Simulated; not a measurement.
C7H6O2 at 3 levels of theory: results, times and hardware

C7H6O2 (SMILES C=CC1=CC(=O)CC1=O) has 15 atoms, and is taken here as neutral and with spin multiplicity 1. A run at the CCSD(T)/def2-SVP level (156 basis functions) took 60 s, on 4 threads of an Arm Neoverse V1. Every run below took under five minutes.

Neighbour distances: C–O 1.21 Å, C–C 1.34 to 1.52 Å, C–H 1.09 to 1.10 Å. Single points, run with an electronic-structure code. Each run used 4 threads of an Arm Neoverse V1.

Method   Basis                       Energy (hartree)  Correlation energy (hartree)  Wall time  Notes
MP2      def2-TZVPP (363 functions)  −419.97005        −1.54190                      39 s       9 frozen orbitals
CCSD(T)  def2-SVP (156 functions)    −419.30716        −1.35889                      60 s       9 frozen orbitals

No cost ratio is given, since the runs differ in settings.

Another geometry was used too. Neighbour distances: C–O 1.20 to 1.21 Å, C–C 1.33 to 1.52 Å, C–H 1.08 to 1.09 Å. Single point, computed with an electronic-structure code. Settings: def2-SVP (156 functions); no search from other starts. r²SCAN-D4 took 2.4 s on 4 threads of an Arm Neoverse V1. Result: energy −420.22570 hartree.

The CCSD(T)/def2-SVP run was launched with:
    dft run input.yaml --threads 4 --pin off --max-ram 8700MiB --events-out events.jsonl --progress --plain --runs-dir runs

Each time is the wall time of a single run on a host shared with other jobs, which makes it rough. The program was a development build of December 2026, and later builds may differ in speed. Unless noted, its times include a search for a lower state from other starts. Results belong to these settings; their convergence is not shown here.
